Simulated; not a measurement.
# C3H10BeSi: results and run times by method

C3H10BeSi has 15 atoms, and is taken here as neutral and with spin multiplicity 1. A run at the r²SCAN-D4/def2-SVP level (119 basis functions) needed 1.9 s, on 2 threads of an Intel Xeon at 2.7 GHz. Every run below took under ten seconds.

Neighbour distances include: Si–C 1.90 Å, C–C 1.52 to 1.53 Å, Be–C 1.71 to 2.10 Å, Si–H 1.46 Å. Single points, computed with an electronic-structure code. Each run used 2 threads of an Intel Xeon at 2.7 GHz.

| Method | Basis | Energy (hartree) | Wall time | Notes |
| --- | --- | --- | --- | --- |
| r²SCAN-D4 | def2-SVP (119 functions) | −424.21173 | 1.9 s | no search from other starts |
| HF | STO-3G (39 functions) | −418.04976 | 0.25 s |  |

No ratio is drawn from the two times, since the runs differ in settings.

The r²SCAN-D4/def2-SVP run was launched with `dft run input.yaml --threads 2 --pin off --max-ram 4350MiB --events-out events.jsonl --progress --plain --runs-dir runs`.

Each time is the wall time of a single run on a shared host, where other jobs can slow it. The times of the program are those of a development build of December 2026. Unless noted, its times include a search for a lower state from other starts. The results hold for the settings shown, and need not be converged.
